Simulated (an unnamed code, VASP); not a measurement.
# How long does r²SCAN take for Ru4?

The system is an interface cell of composition Ru4. A relaxation of the atoms and part of the cell at the r²SCAN level (4 atoms, 21×21×9 k mesh) took 1.7 min in the unnamed code, on 4 threads of an Intel Xeon Platinum 8259CL (Cascade Lake).

Starting cell: 4 atoms, edges of 2.703, 2.703 and 8.541 Å, angles of 90°, 90° and 120°. Relaxation of the atoms and part of the cell, computed with the unnamed code. Further output: fields on a grid. Settings: plane waves to 500 eV with PAW (an earlier set); a 21×21×9 k mesh; no spin polarisation. r²SCAN took 1.7 min on 4 threads of an Intel Xeon Platinum 8259CL (Cascade Lake). Result: no gap.

Another structure of this composition: 4 atoms, edges of 2.720, 2.720 and 8.689 Å, angles of 90°, 90° and 120°. Single point with forces and stress, run with VASP 6.6.1. Settings: plane waves to 400 eV with PAW (Ru_pv); a 21×21×9 k mesh; no spin polarisation; PBE. Result: no gap.

The r²SCAN run was launched with `dft run input.yaml --threads 4 --pin off --max-ram 10240MiB --backend cpu --events-out ev --progress --plain --runs-dir out`.

Times are wall-clock times, each measured once on a host shared with other jobs, which makes it rough. The times of the unnamed code are those of a development build of December 2026. The results hold for the settings shown, and need not be converged.
